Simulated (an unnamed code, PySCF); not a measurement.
# C4H10GeO: results and run times by method

C4H10GeO (SMILES C=[CH][GeH2][O]CC) has 16 atoms, and is taken here as neutral and with spin multiplicity 1. An NMR calculation at the PBE0/pcSseg-1 level (176 basis functions) finished in PySCF.

Neighbour distances include: Ge–O 1.76 Å, Ge–C 1.96 Å, C–O 1.41 Å, C–C 1.32 to 1.52 Å. Single points, run with the unnamed code. Each run used 4 threads of an Intel Xeon Platinum 8375C (Ice Lake).
- r²SCAN-D4 (def2-SVP, 152 functions; no search from other starts): 1.2 s; energy −2310.06593 hartree
- HF (STO-3G, 53 functions): 0.26 s; energy −2281.03017 hartree

No cost ratio is given, since the runs differ in settings.

Another geometry was used too. Neighbour distances include: Ge–O 1.75 Å, Ge–C 1.96 Å, C–O 1.41 Å, C–C 1.32 to 1.52 Å. NMR calculation with field gradients, computed with PySCF 2.14.0 (with in-house routines). Settings: pcSseg-1 (176 functions); density fitting; PBE0. Result: mean C shielding 94.8 ppm, mean H shielding 27.60 ppm, HOMO–LUMO gap 7.02 eV.

The r²SCAN-D4/def2-SVP run was launched with `dft run input.yaml --threads 4 --pin off --max-ram 7830MiB --events-out events.jsonl --progress --plain --runs-dir runs`.

Times are wall-clock times, each measured once on a shared host, where other jobs can slow it. The unnamed code was a development build of December 2026, and later builds may differ in speed. Unless noted, its times include a search for a lower state from other starts. The results hold for the settings shown, and need not be converged.
